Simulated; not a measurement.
# Timings for B2H2S: r²SCAN, CCSD(T) and more

B2H2S (SMILES BB=S) has 5 atoms, and is taken here as neutral and with spin multiplicity 1. A run at the CCSD(T)/def2-TZVPP level (132 basis functions) took 6.0 s, on 2 threads of an Intel Xeon Platinum 8488C (Sapphire Rapids).

Neighbour distances: B–S 1.61 Å, B–B 1.65 Å, B–H 1.19 Å. Single points, computed with an electronic-structure code. Each one ran with 2 threads of an Intel Xeon Platinum 8488C (Sapphire Rapids).
- PBE0 (def2-TZVPD, 138 functions; also forces): 1.4 s; energy −448.88546 hartree, HOMO–LUMO gap 4.85 eV, dipole 1.47 D
- CCSD(T) (def2-TZVPP, 132 functions; 7 frozen orbitals): 6.0 s; energy −448.48997 hartree, correlation energy −0.40633 hartree

No cost ratio is given, since the runs differ in settings.

Another geometry was used too. Neighbour distances: B–S 1.61 Å, B–B 1.61 Å, B–H 1.17 Å. Single point, run with an electronic-structure code. Settings: def2-SVP (56 functions); no search from other starts. r²SCAN-D4 took 0.54 s on 2 threads of an Intel Xeon Platinum 8488C (Sapphire Rapids). Result: energy −448.84471 hartree.

The CCSD(T)/def2-TZVPP run was launched with `dft run input.yaml --threads 2 --pin off --max-ram 4350MiB --events-out events.jsonl --progress --plain --runs-dir runs`.

Each time is the wall time of a single run on a host shared with other jobs, which makes it rough. The program was a development build of December 2026, and later builds may differ in speed. Unless noted, its times include a search for a lower state from other starts. Results belong to these settings; their convergence is not shown here.
